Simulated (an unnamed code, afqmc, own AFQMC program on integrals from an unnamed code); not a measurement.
GeSiH7: results and run times by method

GeSiH7 has 9 atoms, and is taken here as neutral and with spin multiplicity 2. A run at the CCSD(T)/def2-QZVPP level (369 basis functions) took 30 s in the unnamed code, on one NVIDIA H100 GPU and 1 thread of an AMD EPYC 7R13 (Zen 3).

Neighbour distances: Ge–H 1.53 to 1.54 Å, Si–H 1.48 Å. No bond of normal length joins SiH3 and GeH4, which come within 1.95 Å. The geometry need not be a minimum. Single points, run with the unnamed code. Settings: unrestricted. Each one ran with one NVIDIA H100 GPU and 1 thread of an AMD EPYC 7R13 (Zen 3).

Method    Basis                       Energy (hartree)  Correlation energy (hartree)  Wall time  Notes
PBE       def2-TZVP (127 functions)   −2370.12758       –                             8.0 s
r²SCAN    def2-TZVP (127 functions)   −2370.57141       –                             8.0 s
B3LYP     def2-TZVP (127 functions)   −2370.69297       –                             8.0 s
PBE0      def2-TZVP (127 functions)   −2370.21785       –                             7.5 s
ωB97M-V   def2-TZVP (127 functions)   −2370.43631       –                             9.0 s
B2PLYP    def2-TZVP (127 functions)   −2370.05489       –                             8.0 s      19 frozen orbitals
CCSD(T)   def2-TZVPP (188 functions)  −2368.61836       −0.33243                      4.4 s      19 frozen orbitals
CCSD(T)   def2-QZVPP (369 functions)  −2368.68470       −0.34696                      30 s       19 frozen orbitals
CCSDT(Q)  cc-pVDZ (80 functions)      −2368.51902       −0.28081                      13 s       19 frozen orbitals

No ratio to PBE/def2-TZVP is drawn for the higher levels, because of different settings or searches for a lower state.

The geometry is the same as above. Single point, run with afqmc (an in-house AFQMC program). Settings: cc-pVDZ (80 functions); unrestricted; 15 correlated electrons; integrals made beforehand. AFQMC/CISD (phaseless, with the CISD trial state; statistical error 0.11 millihartree) result: energy −2368.51890 hartree.

The CCSD(T)/def2-QZVPP run was launched with:
    dft run in.yaml --threads 1 --pin off --events-out ev --progress --plain --max-ram 24576MiB --backend cuda --devices 0, --max-vram 18GiB

Times are wall-clock times, each measured once on a host shared with other jobs, which makes it rough. Other jobs may have used the GPU too. The times of the unnamed code are those of a development build of December 2026. Unless noted, its times include a search for a lower state from other starts. The results hold for the settings shown, and need not be converged.
